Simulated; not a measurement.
# The cost of calculations on C2H9NSi2

C2H9NSi2 (SMILES CC([SiH3])=N[SiH3]) has 14 atoms, and is taken here as neutral and with spin multiplicity 1. A run at the CCSD(T)/def2-TZVPP level (303 basis functions) took 2.8 min, on 4 threads of an Intel Xeon 6975P-C (Granite Rapids).

Neighbour distances include: Si–N 1.73 Å, Si–C 1.91 Å, C–N 1.27 Å, C–C 1.50 Å. Single points, computed with an electronic-structure code. Hardware for each run: 4 threads of an Intel Xeon 6975P-C (Granite Rapids).

| Method | Basis | Energy (hartree) | Correlation energy (hartree) | HOMO–LUMO gap (eV) | Dipole (D) | Wall time | Notes |
| --- | --- | --- | --- | --- | --- | --- | --- |
| PBE-D4 | def2-TZVPP (303 functions) | −714.93821 | – | 3.14 | 1.80 | 1.9 s | also forces |
| r²SCAN-D4 | def2-TZVPP (303 functions) | −715.28075 | – | 3.54 | 1.88 | 3.0 s | also forces |
| B3LYP-D4 | def2-TZVPP (303 functions) | −715.48806 | – | 5.03 | 1.89 | 3.6 s | also forces |
| PBE0-D4 | def2-TZVPP (303 functions) | −715.01103 | – | 5.44 | – | 2.1 s |  |
| ωB97X-V | def2-TZVPP (303 functions) | −715.28374 | – | 10.03 | – | 5.5 s |  |
| B2PLYP | def2-TZVPP (303 functions) | −715.05221 | – | – | – | 4.2 s | 13 frozen orbitals |
| MP2 | def2-QZVPP (581 functions) | −714.21741 | −0.84121 | – | – | 21 s | 13 frozen orbitals |
| CCSD(T) | def2-TZVPP (303 functions) | −714.23661 | −0.88499 | – | – | 2.8 min | 13 frozen orbitals |

With matching settings and hardware, r²SCAN-D4/def2-TZVPP took about 1.6 times as long as PBE-D4/def2-TZVPP, and B3LYP-D4/def2-TZVPP about 2.0 times. No ratio to PBE-D4/def2-TZVPP is drawn for the other higher levels, since the runs differ in settings.

The CCSD(T)/def2-TZVPP run was launched with `dft run in.yaml --threads 4 --pin off --events-out ev --progress --plain --max-ram 10444MiB`.

Times are wall-clock times, each measured once on a shared host, where other jobs can slow it. The program was a development build of December 2026, and later builds may differ in speed. Unless noted, its times include a search for a lower state from other starts. Results belong to these settings; their convergence is not shown here.
